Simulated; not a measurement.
# B2H2Br2Cl2: results and run times by method

B2H2Br2Cl2 (SMILES Cl[B-]1(Cl)[Br+][BH2-][Br+]1) has 8 atoms, and is taken here as neutral and with spin multiplicity 1. A run at the CCSD(T)/def2-SVP level (138 basis functions) finished in 51 s, on 2 threads of an Arm Neoverse V1. Every run below took under a minute.

Neighbour distances: B–Br 2.10 to 2.14 Å, B–Cl 1.77 Å, B–H 1.20 Å. Single points, run with an electronic-structure code. Each run used 2 threads of an Arm Neoverse V1.
- MP2 (def2-TZVPP, 270 functions; 30 frozen orbitals): 17 s; energy −6115.67046 hartree, correlation energy −1.17055 hartree
- CCSD(T) (def2-SVP, 138 functions; 30 frozen orbitals): 51 s; energy −6114.49486 hartree, correlation energy −0.98941 hartree

No ratio is drawn from the two times, since the runs differ in settings.

Another geometry was used too. Neighbour distances: B–Br 2.08 to 2.23 Å, B–Cl 1.74 Å, B–H 1.17 Å. Single point, computed with an electronic-structure code. Settings: def2-SVP (138 functions); no search from other starts. r²SCAN-D4 took 4.5 s on 2 threads of an Arm Neoverse V1. Result: energy −6118.68275 hartree, HOMO–LUMO gap 5.25 eV.

The CCSD(T)/def2-SVP run was launched with `dft run input.yaml --threads 2 --pin off --max-ram 6090MiB --events-out events.jsonl --progress --plain --runs-dir runs`.

Times are wall-clock times, each measured once on a shared host, where other jobs can slow it. The times of the program are those of a development build of December 2026. Unless noted, its times include a search for a lower state from other starts. The results hold for the settings shown, and need not be converged.
